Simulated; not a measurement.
# How long does CCSD(T) take for Si2HOF?

Si2HOF has 5 atoms, and is taken here as neutral and with spin multiplicity 1. A run at the CCSD(T)/def2-TZVPP level (160 basis functions) took 39 s, on 1 thread of an Intel Xeon at 2.7 GHz.

Neighbour distances: Si–F 1.63 Å, Si–O 1.66 to 1.67 Å, Si–H 1.54 Å. Single points, run with an electronic-structure code. Each run used 1 thread of an Intel Xeon at 2.7 GHz.

| Method | Basis | Energy (hartree) | Correlation energy (hartree) | HOMO–LUMO gap (eV) | Dipole (D) | Wall time | Notes |
| --- | --- | --- | --- | --- | --- | --- | --- |
| PBE0 | def2-TZVPD (175 functions) | −754.39512 | – | 4.24 | 1.11 | 6.0 s | also forces |
| CCSD(T) | def2-TZVPP (160 functions) | −753.65327 | −0.72817 | – | – | 39 s | 12 frozen orbitals |

No cost ratio is given, since the runs differ in settings.

Another geometry was used too. Neighbour distances: Si–F 1.65 Å, Si–O 1.60 to 1.64 Å, Si–H 1.49 Å. Single point, run with an electronic-structure code. Settings: def2-SVP (69 functions); no search from other starts. r²SCAN-D4 took 1.3 s on 1 thread of an Intel Xeon at 2.7 GHz. Result: energy −754.24259 hartree, HOMO–LUMO gap 2.63 eV.

The CCSD(T)/def2-TZVPP run was launched with `dft run input.yaml --threads 1 --pin off --max-ram 2610MiB --events-out events.jsonl --progress --plain --runs-dir runs`.

Each time is the wall time of a single run on a host shared with other jobs, which makes it rough. The program was a development build of December 2026, and later builds may differ in speed. Unless noted, its times include a search for a lower state from other starts. Results belong to these settings; their convergence is not shown here.
